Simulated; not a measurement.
# C4H4BClO: results and run times by method

C4H4BClO (SMILES Bc1coc(Cl)c1) has 11 atoms, and is taken here as neutral and with spin multiplicity 1. A run at the CCSD(T)/def2-SVP level (122 basis functions) finished in 25 s, on 2 threads of an Arm Neoverse V2. Every run below took under a minute.

Neighbour distances include: C–Cl 1.70 Å, C–O 1.34 to 1.36 Å, C–C 1.36 to 1.45 Å, B–C 1.53 Å. Single points, run with an electronic-structure code. Hardware for each run: 2 threads of an Arm Neoverse V2.

| Method | Basis | Energy (hartree) | Correlation energy (hartree) | Wall time | Notes |
| --- | --- | --- | --- | --- | --- |
| MP2 | def2-TZVPP (284 functions) | −714.05019 | −1.14158 | 13 s | 11 frozen orbitals |
| CCSD(T) | def2-SVP (122 functions) | −713.45350 | −0.99211 | 25 s | 11 frozen orbitals |

No ratio is drawn from the two times, since the runs differ in settings.

Another geometry was used too. Neighbour distances include: C–Cl 1.70 Å, C–O 1.34 to 1.35 Å, C–C 1.36 to 1.44 Å, B–C 1.53 Å. Single point, run with an electronic-structure code. Settings: def2-SVP (122 functions); no search from other starts. r²SCAN-D4 took 3.0 s on 2 threads of an Arm Neoverse V2. Result: energy −714.55235 hartree, HOMO–LUMO gap 3.55 eV.

The CCSD(T)/def2-SVP run was launched with `dft run input.yaml --threads 2 --pin off --max-ram 5220MiB --events-out events.jsonl --progress --plain --runs-dir runs`.

Each time is the wall time of a single run on a host shared with other jobs, which makes it rough. The program was a development build of December 2026, and later builds may differ in speed. Unless noted, its times include a search for a lower state from other starts. The results hold for the settings shown, and need not be converged.
